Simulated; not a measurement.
# The cost of calculations on C2H10BN

C2H10BN has 14 atoms, and is taken here with a charge of −1 and with spin multiplicity 2. A run at the PBE0/def2-TZVPD level (238 basis functions) needed 15 s, on 2 threads of an Intel Xeon Platinum 8175M (Skylake).

Neighbour distances include: B–N 1.68 Å, B–C 1.62 Å, N–H 1.02 Å, C–H 1.10 to 1.11 Å. Single point, run with an electronic-structure code. Settings: def2-TZVPD (238 functions); unrestricted; no search from other starts. PBE0 took 15 s on 2 threads of an Intel Xeon Platinum 8175M (Skylake). Result: energy −161.69541 hartree.

Another geometry was used too. Neighbour distances include: B–N 1.66 Å, B–C 1.61 Å, N–H 1.02 Å, C–H 1.09 to 1.10 Å. Single point with forces, computed with an electronic-structure code. Settings: 6-31++G** (132 functions); restricted open-shell. wPBEh took 10 s on 4 threads of an Arm Neoverse V1. Result: energy −161.67810 hartree.

The PBE0/def2-TZVPD run was launched with `dft run input.yaml --threads 2 --pin off --max-ram 4350MiB --events-out events.jsonl --progress --plain --runs-dir runs`.

Times are wall-clock times, each measured once on a shared host, where other jobs can slow it. The program was a development build of December 2026, and later builds may differ in speed. Unless noted, its times include a search for a lower state from other starts. Results belong to these settings; their convergence is not shown here.
